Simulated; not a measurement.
# The cost of calculations on WH4OF2

WH4OF2 has 8 atoms, and is taken here as neutral and with spin multiplicity 1. A geometry optimisation at the B3LYP-D4/def2-SVP level (94 basis functions) took 29 s, on 2 threads of an Intel Xeon Platinum 8488C (Sapphire Rapids). Every run below took under a minute.

Neighbour distances at the start include: W–F 1.85 Å, W–O 1.84 Å, W–H 1.68 to 1.69 Å, F–H 0.93 Å. No bond of normal length joins WH3OF and HF, which come within 2.79 Å. Geometry optimisation, computed with an electronic-structure code. Settings: def2-SVP (94 functions); core potential. B3LYP-D4 took 29 s on 2 threads of an Intel Xeon Platinum 8488C (Sapphire Rapids). Result: energy −344.24641 hartree, dipole 3.78 D.

Neighbour distances at the start include: W–F 1.85 Å, W–O 1.84 Å, W–H 1.69 to 1.70 Å, F–H 0.93 Å. No bond of normal length joins WH3OF and HF, which come within 2.11 Å. Geometry optimisation, computed with an electronic-structure code. Settings: def2-SVP (94 functions); core potential. PBE-D4 took 17 s on 2 threads of an Intel Xeon 6975P-C (Granite Rapids). Result: energy −343.97942 hartree, dipole 3.27 D.

The B3LYP-D4 run was launched with `dft run input.yaml --threads 2 --pin off --max-ram 3072MiB --backend cpu --events-out ev --progress --plain --runs-dir out`.

Times are wall-clock times, each measured once on a host shared with other jobs, which makes it rough. The times of the program are those of a development build of December 2026. Unless noted, its times include a search for a lower state from other starts. Results belong to these settings; their convergence is not shown here.
